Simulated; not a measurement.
# How long does CCSD(T) take for BSnH3O2?

BSnH3O2 (SMILES B[O][Sn][OH]) has 7 atoms, and is taken here as neutral and with spin multiplicity 1. A run at the CCSD(T)/def2-TZVP level (161 basis functions) finished in 57 s, on 2 threads of an Arm Neoverse V2. Every run below took under a minute.

Neighbour distances: Sn–O 2.03 to 2.04 Å, B–O 1.32 Å, O–H 0.96 Å, B–H 1.18 Å. Single points, computed with an electronic-structure code. Each one ran with 2 threads of an Arm Neoverse V2.

| Method | Basis | Energy (hartree) | Wall time | Notes |
| --- | --- | --- | --- | --- |
| r²SCAN-D4 | def2-SVP (83 functions) | −391.32019 | 1.1 s | no search from other starts; core potential |
| HF | STO-3G (45 functions) | −6137.12903 | 0.44 s |  |

No cost ratio is given, since the runs differ in settings.

Another geometry was used too. Neighbour distances: Sn–O 2.01 to 2.09 Å, B–O 1.35 Å, O–H 0.98 Å, B–H 1.23 to 1.24 Å. Single point, computed with an electronic-structure code. Settings: def2-TZVP (161 functions); core potential. CCSD(T) (7 frozen orbitals) took 57 s on 2 threads of an Arm Neoverse V2. Result: energy −390.59062 hartree, correlation energy −0.92190 hartree.

The CCSD(T)/def2-TZVP run was launched with `dft run input.yaml --threads 2 --pin off --max-ram 4350MiB --events-out events.jsonl --progress --plain --runs-dir runs`.

Times are wall-clock times, each measured once on a shared host, where other jobs can slow it. The times of the program are those of a development build of December 2026. Unless noted, its times include a search for a lower state from other starts. Results belong to these settings; their convergence is not shown here.
